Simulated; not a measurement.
# AlGeSiH6 at 2 levels of theory: results, times and hardware

AlGeSiH6 (SMILES [AlH2][SiH+][GeH3]) has 9 atoms, and is taken here with a charge of +1 and with spin multiplicity 1. A run at the r²SCAN-D4/def2-SVP level (98 basis functions) needed 0.74 s, on 2 threads of an Intel Xeon 6975P-C (Granite Rapids). Every run below took under ten seconds.

Neighbour distances include: Ge–Si 2.42 Å, Al–Si 2.52 Å, Ge–H 1.50 Å, Si–H 1.51 Å. Single points, run with an electronic-structure code. Each run used 2 threads of an Intel Xeon 6975P-C (Granite Rapids).
- r²SCAN-D4 (def2-SVP, 98 functions; no search from other starts): 0.74 s; energy −2611.68254 hartree, HOMO–LUMO gap 2.05 eV
- HF (STO-3G, 42 functions): 0.16 s; energy −2579.68583 hartree

No cost ratio is given, since the runs differ in settings.

The r²SCAN-D4/def2-SVP run was launched with `dft run input.yaml --threads 2 --pin off --max-ram 4350MiB --events-out events.jsonl --progress --plain --runs-dir runs`.

Each time is the wall time of a single run on a host shared with other jobs, which makes it rough. The program was a development build of December 2026, and later builds may differ in speed. Unless noted, its times include a search for a lower state from other starts. The results hold for the settings shown, and need not be converged.
